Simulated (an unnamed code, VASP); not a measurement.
# TiIn: results and run times by method

The system is a crystal of composition TiIn. A run at the r²SCAN level (2 atoms, 8×8×8 k mesh) finished in 87 s in VASP, with 1 MPI rank on an AMD EPYC 7R13 (Zen 3).

Starting cell: 2 atoms, space group I4/mmm, edges of 3.761 Å, angles of 111.9°, 111.9° and 104.7°, 20.37 Å³ per atom. Relaxation of cell and atoms, computed with the unnamed code. Settings: plane waves to 420 eV with PAW; a 6×6×6 k mesh; no spin polarisation; PBE. Result: relaxed volume 22.15 Å³/atom, no gap.

Another cell: 2 atoms, space group Fm-3m, edges of 3.805 Å, angles of 60°, 19.48 Å³ per atom. Single point, run with VASP 6.6.1. Settings: plane waves to 520 eV with PAW (In_d, Ti_sv); an 8×8×8 k mesh; no spin polarisation. r²SCAN took 87 s with 1 MPI rank on an AMD EPYC 7R13 (Zen 3). Result: no gap, pressure 11.7 GPa.

The time of r²SCAN includes a first step with PBE, which took 14 s. A busy host probably lengthened the run of r²SCAN.

Each step of the r²SCAN run was launched with `mpirun -np 1 vasp_std > vasp.out`.

Each time is the wall time of a single run on a host shared with other jobs, which makes it rough. The unnamed code was a development build of December 2026. Results belong to these settings; their convergence is not shown here.
